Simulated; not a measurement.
# The cost of calculations on C10H9FRu

C10H9FRu has 21 atoms, and is taken here with a charge of +2 and with spin multiplicity 1. A run at the PBE0-D4/def2-TZVP level (435 basis functions) took 27 s, on 4 threads of an Intel Xeon Platinum 8488C (Sapphire Rapids). Every run below took under a minute.

Neighbour distances: Ru–C 2.17 to 2.26 Å, C–F 1.31 Å, C–C 1.42 to 1.45 Å, C–H 1.09 Å. Single points, run with an electronic-structure code. Settings: def2-TZVP (435 functions); no search from other starts; core potential. Each run used 4 threads of an Intel Xeon Platinum 8488C (Sapphire Rapids).
- PBE-D4 (started from an earlier run): 7.5 s; energy −580.20933 hartree, HOMO–LUMO gap 0.17 eV
- r²SCAN-D4 (started from an earlier run): 24 s; energy −580.52848 hartree, HOMO–LUMO gap 0.34 eV
- PBE0-D4: 27 s; energy −580.18338 hartree, HOMO–LUMO gap 2.28 eV

No ratio to PBE-D4 is drawn for r²SCAN-D4 or PBE0-D4, because of different settings or a start from an earlier run.

The PBE0-D4 run was launched with `dft run in.yaml --threads 4 --pin off --events-out ev --progress --plain --max-ram 6963MiB`.

Times are wall-clock times, each measured once on a shared host, where other jobs can slow it. The times of the program are those of a development build of December 2026. The results hold for the settings shown, and need not be converged.
